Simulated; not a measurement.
# What PBE and r²SCAN cost for VS2

The system is a crystal of composition VS2. A relaxation of cell and atoms at the r²SCAN level (6 atoms, 15×15×4 k mesh) took 7.3 min, on 1 thread of an Arm Neoverse V1. Every run below took under ten minutes.

Starting cell: 6 atoms, space group P6_3/mmc, edges of 3.188, 3.188 and 12.632 Å, angles of 90°, 90° and 120°, 18.53 Å³ per atom. Relaxations of cell and atoms, computed with an electronic-structure code. Further output: populations. Settings: spin-polarised.

| Method | Basis | k mesh | Relaxed volume (Å³/atom) | Gap (eV) | Net moment (μB) | Wall time | Hardware |
| --- | --- | --- | --- | --- | --- | --- | --- |
| PBE | PAW, 420 eV | 12×12×4 | 20.03 | none | 1.84 | 3.6 min | 1 thread, Intel Xeon Platinum 8488C (Sapphire Rapids) |
| r²SCAN | PAW, 500 eV | 15×15×4 | 18.60 | none | 1.99 | 7.3 min | 1 thread, Arm Neoverse V1 |

No ratio is drawn from the two times, since the runs differ in hardware and settings.

The r²SCAN run was launched with `dft run input.yaml --threads 1 --pin off --max-ram 2560MiB --backend cpu --events-out ev --progress --plain --runs-dir out`.

Each time is the wall time of a single run on a host shared with other jobs, which makes it rough. The times of the program are those of a development build of December 2026. With spin, its times can include a search for a lower state. Some runs may not have reached the lowest state. Results belong to these settings; their convergence is not shown here.
